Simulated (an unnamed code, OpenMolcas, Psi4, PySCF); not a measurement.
PO at 17 levels of theory: results, times and hardware

PO has 2 atoms, and is taken here as neutral and with spin multiplicity 4, which need not be its ground state. A run at the CCSD(T)/def2-QZVPP level (127 basis functions) took 11 s in the unnamed code, on 4 threads of an Arm Neoverse V2. Every run below took under five minutes.

Neighbour distances: P–O 1.72 Å. The geometry need not be a minimum. Single points, run with the unnamed code.

Method          Basis                       Energy (hartree)  Correlation energy (hartree)  Wall time  Hardware                                            Notes
BLYP            cc-pVDZ (32 functions)      −416.41653        –                             1.2 s      1 thread, AMD EPYC 7R13 (Zen 3)                     unrestricted
PBE             cc-pVDZ (32 functions)      −416.18564        –                             1.2 s      1 thread, AMD EPYC 7R13 (Zen 3)                     unrestricted
r²SCAN          cc-pVDZ (32 functions)      −416.36370        –                             1.6 s      1 thread, AMD EPYC 7R13 (Zen 3)                     unrestricted
HF              cc-pVDZ (32 functions)      −415.51905        –                             0.49 s     1 thread, AMD EPYC 7R13 (Zen 3)                     unrestricted
B3LYP           cc-pVDZ (32 functions)      −416.44003        –                             0.65 s     1 thread, AMD EPYC 7R13 (Zen 3)                     unrestricted
PBE0            cc-pVDZ (32 functions)      −416.21661        –                             0.68 s     1 thread, AMD EPYC 7R13 (Zen 3)                     unrestricted
ωB97M-V         cc-pVDZ (32 functions)      −416.38089        –                             6.0 s      1 thread, AMD EPYC 7R13 (Zen 3)                     unrestricted
B2PLYP          cc-pVDZ (32 functions)      −416.23265        –                             2.3 s      1 thread, AMD EPYC 7R13 (Zen 3)                     6 frozen orbitals; unrestricted
MP2             6-31G (22 functions)        −415.56098        −0.11184                      0.90 s     1 thread, Arm Neoverse V1                           6 frozen orbitals; unrestricted; also forces
RPA@PBE         cc-pVDZ (32 functions)      −415.87852        −0.38006                      1.6 s      1 thread, AMD EPYC 7R13 (Zen 3)                     6 frozen orbitals; unrestricted
SC-NEVPT2(5,5)  6-31G (22 functions)        −415.56200        –                             0.57 s     1 thread, Arm Neoverse V1                           frozen core; restricted open-shell
CCSD(T)         cc-pVDZ (32 functions)      −415.76352        −0.24447                      2.4 s      1 thread, AMD EPYC 7R13 (Zen 3)                     6 frozen orbitals; unrestricted
CCSD(T)         def2-QZVPP (127 functions)  −415.91586        −0.34253                      11 s       4 threads, Arm Neoverse V2                          6 frozen orbitals; unrestricted
CCSDT           6-31G (22 functions)        −415.58159        −0.13707                      5.5 s      1 thread, Arm Neoverse V1                           no frozen orbitals; restricted open-shell
CCSDT(Q)        cc-pVDZ (32 functions)      −415.76500        −0.24595                      9.0 s      1 thread, AMD EPYC 7R13 (Zen 3)                     6 frozen orbitals; unrestricted
CCSDTQ          cc-pVDZ (32 functions)      −415.76498        −0.24593                      79 s       1 × NVIDIA H100 + 2 threads, AMD EPYC 7R13 (Zen 3)  6 frozen orbitals; unrestricted
full CI         6-31G (22 functions)        −415.57771        –                             2.0 min    1 thread, Arm Neoverse V2                           6 frozen orbitals; restricted open-shell

No ratio to PBE/cc-pVDZ is drawn for the higher levels, because of different hardware or settings or searches for a lower state. CCSDTQ/cc-pVDZ lies 1.46 millihartree below CCSD(T)/cc-pVDZ.

Another geometry was used too. Neighbour distances: P–O 1.47 Å. Single points, computed with Psi4 1.11. Settings: cc-pVTZ (64 functions); unrestricted.

Method   Energy (hartree)  Correlation energy (hartree)  Dipole (D)  Hardware                                                Notes
PBE      −416.19839        –                             1.40        1 thread, Intel Xeon 6975P-C (Granite Rapids)           also forces
r²SCAN   −416.37387        –                             1.61        1 thread, Intel Xeon 6975P-C (Granite Rapids)
HF       −415.49346        –                             2.28        1 thread, Intel Xeon 6975P-C (Granite Rapids)           also forces
B3LYP    −416.44374        –                             1.46        1 thread, Intel Xeon 6975P-C (Granite Rapids)
B2PLYP   −416.25919        –                             –           1 thread, Intel Xeon 6975P-C (Granite Rapids)           6 frozen orbitals; density fitting for correlation
MP2      −415.81284        −0.31938                      –           1 thread, Intel Xeon 6975P-C (Granite Rapids)           6 frozen orbitals
MP3      −415.81805        −0.32459                      –           1 thread, Intel Xeon at 2.5 GHz (Skylake/Cascade Lake)  6 frozen orbitals
CCSD(T)  −415.84187        −0.34841                      –           1 thread, Intel Xeon 6975P-C (Granite Rapids)           6 frozen orbitals

MP2 gives 92 % of the correlation energy of CCSD(T).

Another geometry was used too. Neighbour distances: P–O 1.46 Å. Single points, run with PySCF 2.14.0. Settings: cc-pVTZ (64 functions); unrestricted. Each run used 1 thread of an Arm Neoverse V1.

Method   Energy (hartree)  Correlation energy (hartree)  Dipole (D)  Notes
PBE      −416.19425        –                             1.36
r²SCAN   −416.37028        –                             1.58
B3LYP    −416.43962        –                             1.43
B2PLYP   −416.25524        –                             –           6 frozen orbitals
CCSD(T)  −415.83779        −0.34734                      –           6 frozen orbitals

Neighbour distances: P–O 1.47 Å. Single points, computed with OpenMolcas 26.06. Settings: cc-pVTZ (64 functions). Each one ran with 1 thread of an Arm Neoverse V1.

Method   Energy (hartree)  Dipole (D)  Notes
PBE      −416.19839        1.40        unrestricted
r²SCAN   −416.37389        1.62        unrestricted
B3LYP    −416.44374        1.46        unrestricted
CCSD(T)  −415.84203        –           6 frozen orbitals; restricted open-shell

The CCSD(T)/def2-QZVPP run was launched with:
    dft run in.yaml --threads 4 --pin off --events-out ev --progress --plain --max-ram 9574MiB

Each time is the wall time of a single run on a host shared with other jobs, which makes it rough. Other jobs may have used the GPU too. The times of the unnamed code are those of a development build of December 2026. Unless noted, its times include a search for a lower state from other starts. Results belong to these settings; their convergence is not shown here.
